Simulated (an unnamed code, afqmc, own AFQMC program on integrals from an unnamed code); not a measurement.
# What PBE and CCSDT(Q) cost for H2SO

H2SO has 4 atoms, and is taken here as neutral and with spin multiplicity 3, which need not be its ground state. A run at the CCSDT(Q)/cc-pVTZ level (92 basis functions) needed 27 s in the unnamed code, on one NVIDIA H100 GPU and 2 threads of an AMD EPYC 7R13 (Zen 3).

Neighbour distances: S–H 1.66 Å, O–H 0.96 to 1.01 Å. The geometry need not be a minimum. Single points, run with the unnamed code.

| Method | Basis | Energy (hartree) | Correlation energy (hartree) | Dipole (D) | Wall time | Hardware | Notes |
| --- | --- | --- | --- | --- | --- | --- | --- |
| BLYP | cc-pVTZ (92 functions) | −474.55004 | – | – | 2.0 s | 1 × NVIDIA H100 + 2 threads, AMD EPYC 7R13 (Zen 3) | unrestricted |
| PBE | cc-pVTZ (92 functions) | −474.30747 | – | – | 2.4 s | 1 × NVIDIA H100 + 2 threads, AMD EPYC 7R13 (Zen 3) | unrestricted |
| r²SCAN | cc-pVTZ (92 functions) | −474.49370 | – | 1.46 | 2.6 s | 1 × NVIDIA H100 + 2 threads, AMD EPYC 7R13 (Zen 3) | unrestricted; also forces |
| HF | cc-pVTZ (92 functions) | −473.52609 | – | – | 5.5 s | 1 thread, AMD EPYC 7R13 (Zen 3) | unrestricted |
| B3LYP | cc-pVTZ (92 functions) | −474.58031 | – | – | 1.4 s | 1 × NVIDIA H100 + 2 threads, AMD EPYC 7R13 (Zen 3) | unrestricted |
| PBE0 | cc-pVTZ (92 functions) | −474.33728 | – | 1.56 | 1.5 s | 1 × NVIDIA H100 + 2 threads, AMD EPYC 7R13 (Zen 3) | unrestricted; also forces |
| ωB97M-V | cc-pVTZ (92 functions) | −474.50303 | – | 1.64 | 2.5 s | 1 × NVIDIA H100 + 2 threads, AMD EPYC 7R13 (Zen 3) | unrestricted; also forces |
| B2PLYP | cc-pVTZ (92 functions) | −474.38293 | – | – | 1.9 s | 1 × NVIDIA H100 + 2 threads, AMD EPYC 7R13 (Zen 3) | 6 frozen orbitals; unrestricted |
| MP2 | cc-pVDZ (42 functions) | −473.78188 | −0.29794 | – | 2.0 s | 1 thread, Arm Neoverse V2 | 6 frozen orbitals; unrestricted; also forces |
| RPA@PBE | cc-pVTZ (92 functions) | −474.16018 | −0.67083 | – | 2.6 s | 1 × NVIDIA H100 + 2 threads, AMD EPYC 7R13 (Zen 3) | 6 frozen orbitals; unrestricted |
| MRCISD+Q(4,4) | cc-pVDZ (42 functions) | −473.81270 | – | – | 3.6 s | 1 thread, Arm Neoverse V2 | frozen core; restricted open-shell |
| CCSD(T) | cc-pVDZ (42 functions) | −473.81490 | −0.33096 | – | 27 s | 1 thread, Arm Neoverse V2 | 6 frozen orbitals; unrestricted; also forces |
| CCSDT | def2-SVP (42 functions) | −473.61584 | −0.33407 | – | 27 s | 1 thread, Arm Neoverse V2 | 6 frozen orbitals; restricted open-shell |
| CCSDT(Q) | cc-pVTZ (92 functions) | −473.96214 | −0.43602 | – | 27 s | 1 × NVIDIA H100 + 2 threads, AMD EPYC 7R13 (Zen 3) | 6 frozen orbitals; unrestricted |

No ratio to PBE/cc-pVTZ is drawn for the higher levels, because of different hardware or settings or searches for a lower state. MP2/cc-pVDZ gives 90 % of the correlation energy of CCSD(T)/cc-pVDZ.

Another geometry was used too. Neighbour distances: S–H 1.52 Å, O–H 0.96 to 1.14 Å. The geometry need not be a minimum. Single point, run with afqmc (an in-house AFQMC program). Settings: cc-pVTZ (92 functions); unrestricted; 14 correlated electrons; integrals made beforehand; AFQMC/HF (phaseless, with the HF trial state; statistical error 1.08 millihartree) on one NVIDIA H100 GPU and 2 threads of an AMD EPYC 7R13 (Zen 3). Result: energy −473.93769 hartree.

The CCSDT(Q)/cc-pVTZ run was launched with `dft run in.yaml --threads 2 --pin off --events-out ev --progress --plain --max-ram 24576MiB --backend cuda --devices 0, --max-vram 18GiB`.

Times are wall-clock times, each measured once on a host shared with other jobs, which makes it rough. Other jobs may have used the GPU too. The unnamed code was a development build of December 2026, and later builds may differ in speed. Unless noted, its times include a search for a lower state from other starts. Results belong to these settings; their convergence is not shown here.
